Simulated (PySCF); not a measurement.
What ωB97X-D and PBE0 cost for C3H6F2GeO2

C3H6F2GeO2 (SMILES F[CH](F)[GeH]1[O]CC[O]1) has 14 atoms, and is taken here as neutral and with spin multiplicity 1. An NMR calculation at the PBE0/pcSseg-1 level (190 basis functions) needed 54 s in PySCF, on 1 thread of an Arm Neoverse N1. Every run below took under five minutes.

Neighbour distances include: Ge–O 1.78 to 1.79 Å, Ge–C 1.99 Å, C–F 1.35 Å, C–O 1.42 Å. NMR calculations, computed with PySCF 2.14.0 (with in-house routines). Settings: pcSseg-1 (190 functions); density fitting. Hardware for each run: 1 thread of an Arm Neoverse N1.

Method   Mean C shielding (ppm)  Mean H shielding (ppm)  HOMO–LUMO gap (eV)  Wall time  Notes
PBE0     97.3                    26.67                   7.97                54 s       continuum solvent, cyclohexane
ωB97X-D  98.0                    26.92                   11.70               75 s

No cost ratio is given, since the runs differ in settings.

Each time is the wall time of a single run on a shared host, where other jobs can slow it. Results belong to these settings; their convergence is not shown here.
